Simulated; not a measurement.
# Al36N36F: results and run times by method

The system is a supercell of composition Al36N36F with a charge of −1 per cell. A run at the HSE06 level (73 atoms, 1×1×1 shifted k mesh) needed 1.8 min, on 8 threads of an Arm Neoverse V2, building on an earlier run. Every run below took under five minutes.

Cell: 73 atoms, edges of 9.389, 9.389 and 10.035 Å, angles of 90°, 90° and 120°, 10.49 Å³ per atom. Single points with forces, computed with an electronic-structure code. Settings: a 1×1×1 shifted k mesh; no spin polarisation. Hardware for each run: 8 threads of an Arm Neoverse V2.

| Method | Basis | Gap (eV) | Largest force (eV/Å) | Wall time | Notes |
| --- | --- | --- | --- | --- | --- |
| PBE | PAW (an earlier set), 420 eV | 5.25 | 0.030 | 4.5 s | started from an earlier run |
| r²SCAN | PAW (an earlier set), 500 eV | 5.91 | 0.243 | 11 s |  |
| HSE06 | PAW (an earlier set), 420 eV | 6.65 | 0.229 | 1.8 min | started from an earlier run; also populations and analysis of states |

No ratio to PBE is drawn for r²SCAN or HSE06, since the runs differ in settings. The gap is 1.40 eV wider with HSE06 than with PBE.

The HSE06 run was launched with `dft run input.yaml --threads 8 --pin off --max-ram 19783MiB --backend cpu --events-out ev --progress --plain --runs-dir out`.

Each time is the wall time of a single run on a shared host, where other jobs can slow it. The times of the program are those of a development build of December 2026. Gaps lie between the cell's highest filled and lowest empty level on the k mesh. The 1×1×1 mesh is coarse, and a denser one would cost more. The results hold for the settings shown, and need not be converged.
